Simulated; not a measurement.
# How long does CCSD(T) take for Si4NH11?

Si4NH11 (SMILES [SiH3][SiH2]N[SiH2][SiH3]) has 16 atoms, and is taken here as neutral and with spin multiplicity 1. A run at the CCSD(T)/def2-TZVPP level (353 basis functions) needed 15 s, on one NVIDIA H100 GPU and 2 threads of an AMD EPYC 7R13 (Zen 3). Every run below took under a minute.

Neighbour distances: Si–Si 2.34 Å, Si–N 1.73 Å, Si–H 1.49 Å, N–H 1.01 Å. Single points, computed with an electronic-structure code. Each one ran with one NVIDIA H100 GPU and 2 threads of an AMD EPYC 7R13 (Zen 3).

| Method | Basis | Energy (hartree) | Correlation energy (hartree) | HOMO–LUMO gap (eV) | Dipole (D) | Wall time | Notes |
| --- | --- | --- | --- | --- | --- | --- | --- |
| BLYP-D4 | def2-TZVPP (353 functions) | −1219.40490 | – | 4.68 | – | 4.7 s |  |
| revPBE-D4 | def2-TZVPP (353 functions) | −1219.20235 | – | 4.67 | – | 4.0 s |  |
| B97M-V | def2-TZVPP (353 functions) | −1219.12712 | – | 5.09 | – | 5.5 s |  |
| r²SCAN-D4 | def2-TZVPP (353 functions) | −1219.29021 | – | 5.15 | 0.93 | 6.5 s | also forces |
| CAM-B3LYP-D4 | def2-TZVPP (353 functions) | −1219.43740 | – | 9.04 | – | 6.0 s |  |
| HSE06-D4 | def2-TZVPP (353 functions) | −1218.84894 | – | 5.90 | – | 4.0 s |  |
| PBE0-D4 | def2-TZVPP (353 functions) | −1218.88036 | – | 6.66 | – | 6.0 s |  |
| PBE-QIDH | def2-TZVPP (353 functions) | −1218.52104 | – | – | – | 5.0 s | 21 frozen orbitals |
| MP2 | def2-QZVPP (667 functions) | −1217.50088 | −0.77137 | – | – | 11 s | 21 frozen orbitals |
| RPA@PBE | def2-TZVPP (353 functions) | −1217.97619 | −1.36722 | – | – | 8.5 s | 21 frozen orbitals |
| CCSD(T) | def2-TZVPP (353 functions) | −1217.52783 | −0.83751 | – | – | 15 s | 21 frozen orbitals |

No ratio to BLYP-D4/def2-TZVPP is drawn for the higher levels, because of different settings or a GPU on a shared host.

The CCSD(T)/def2-TZVPP run was launched with `dft run in.yaml --threads 2 --pin off --events-out ev --progress --plain --max-ram 32768MiB --backend cuda --devices 0, --max-vram 18GiB`.

Each time is the wall time of a single run on a shared host, where other jobs can slow it. Other jobs may have used the GPU too. The times of the program are those of a development build of December 2026. Unless noted, its times include a search for a lower state from other starts. The results hold for the settings shown, and need not be converged.
